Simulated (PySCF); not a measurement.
# The cost of calculations on C2H4ClFLi

C2H4ClFLi has 9 atoms, and is taken here with a charge of +1 and with spin multiplicity 1. An NMR calculation at the PBE0/pcSseg-1 level (107 basis functions) took 5.5 s in PySCF, on 1 thread of an Arm Neoverse V1.

Neighbour distances include: C–Cl 1.77 Å, C–F 1.45 Å, Li–F 1.73 Å, C–C 1.50 Å. NMR calculation, run with PySCF 2.14.0 (with in-house routines). Settings: pcSseg-1 (107 functions); density fitting. PBE0 took 5.5 s on 1 thread of an Arm Neoverse V1. Result: mean C shielding 112.7 ppm, mean H shielding 26.64 ppm, HOMO–LUMO gap 6.63 eV.

The geometry is the same as above. Single point, run with PySCF 2.14.0 (with in-house routines). Settings: def2-TZVP (168 functions); density fitting. ωB97X-D3(BJ) took 6.1 s on 1 thread of an Arm Neoverse V1. Result: energy −646.13324 hartree, HOMO–LUMO gap 10.33 eV.

Times are wall-clock times, each measured once on a host shared with other jobs, which makes it rough. Results belong to these settings; their convergence is not shown here.
